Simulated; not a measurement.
C3H11NO3Ti at 11 levels of theory: results, times and hardware

C3H11NO3Ti (SMILES CC(C)[NH][Ti]([OH])([OH])[OH]) has 19 atoms, and is taken here as neutral and with spin multiplicity 1. A run at the CCSD(T)/def2-TZVPP level (435 basis functions) finished in 38 s, on one NVIDIA H100 GPU and 4 threads of an AMD EPYC 7R13 (Zen 3). Every run below took under a minute.

Neighbour distances include: Ti–O 1.81 Å, Ti–N 1.88 Å, C–N 1.45 Å, C–C 1.52 Å. Single points, run with an electronic-structure code. Each run used one NVIDIA H100 GPU and 4 threads of an AMD EPYC 7R13 (Zen 3).

Method      Basis                       Energy (hartree)  Correlation energy (hartree)  HOMO–LUMO gap (eV)  Dipole (D)  Wall time  Notes
LDA         def2-TZVPP (435 functions)  −1246.01217       –                             3.35                –           2.8 s
BLYP-D4     def2-TZVPP (435 functions)  −1251.17087       –                             3.40                –           3.0 s
B97M-V      def2-TZVPP (435 functions)  −1250.93092       –                             3.87                –           4.2 s
r²SCAN-D4   def2-TZVPP (435 functions)  −1250.98949       –                             3.79                1.29        4.3 s      also forces
HSE06-D4    def2-TZVPP (435 functions)  −1250.54096       –                             4.99                –           3.2 s
PBE0-D4     def2-TZVPP (435 functions)  −1250.57059       –                             5.77                –           2.4 s
r²SCAN0-D4  def2-TZVPP (435 functions)  −1250.89104       –                             6.04                –           2.7 s
B2PLYP      def2-TZVPP (435 functions)  −1250.75311       –                             –                   –           4.5 s      12 frozen orbitals
MP2         def2-QZVPP (822 functions)  −1249.89571       −2.05406                      –                   –           8.0 s      12 frozen orbitals
RPA@PBE     def2-TZVPP (435 functions)  −1250.66724       −3.00732                      –                   –           7.5 s      12 frozen orbitals
CCSD(T)     def2-TZVPP (435 functions)  −1249.84238       −2.03447                      –                   –           38 s       12 frozen orbitals

No ratio to LDA/def2-TZVPP is drawn for the higher levels, because of different settings or a GPU on a shared host.

The CCSD(T)/def2-TZVPP run was launched with:
    dft run in.yaml --threads 4 --pin off --events-out ev --progress --plain --max-ram 41984MiB --backend cuda --devices 0, --max-vram 37GiB

Each time is the wall time of a single run on a host shared with other jobs, which makes it rough. Other jobs may have used the GPU too. The times of the program are those of a development build of December 2026. Unless noted, its times include a search for a lower state from other starts. The results hold for the settings shown, and need not be converged.
